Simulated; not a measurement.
# How long does r²SCAN take for ZrH3O3Br?

ZrH3O3Br has 8 atoms, and is taken here as neutral and with spin multiplicity 3, which need not be its ground state. A run at the r²SCAN-D4/def2-SVP level (120 basis functions) took 8.4 s, on 2 threads of an Arm Neoverse V2. Every run below took under a minute.

Neighbour distances: Zr–Br 2.58 Å, Zr–O 1.84 to 1.94 Å, Zr–H 1.84 Å, O–H 0.96 Å. Single points, run with an electronic-structure code. Settings: unrestricted. Each run used 2 threads of an Arm Neoverse V2.

| Method | Basis | Energy (hartree) | Wall time | Notes |
| --- | --- | --- | --- | --- |
| r²SCAN-D4 | def2-SVP (120 functions) | −2848.14022 | 8.4 s | no search from other starts; core potential |
| HF | STO-3G (63 functions) | −6271.30522 | 11 s |  |

No cost ratio is given, since the runs differ in settings.

The r²SCAN-D4/def2-SVP run was launched with `dft run input.yaml --threads 2 --pin off --max-ram 5220MiB --events-out events.jsonl --progress --plain --runs-dir runs`.

Times are wall-clock times, each measured once on a host shared with other jobs, which makes it rough. The program was a development build of December 2026, and later builds may differ in speed. Unless noted, its times include a search for a lower state from other starts. The results hold for the settings shown, and need not be converged.
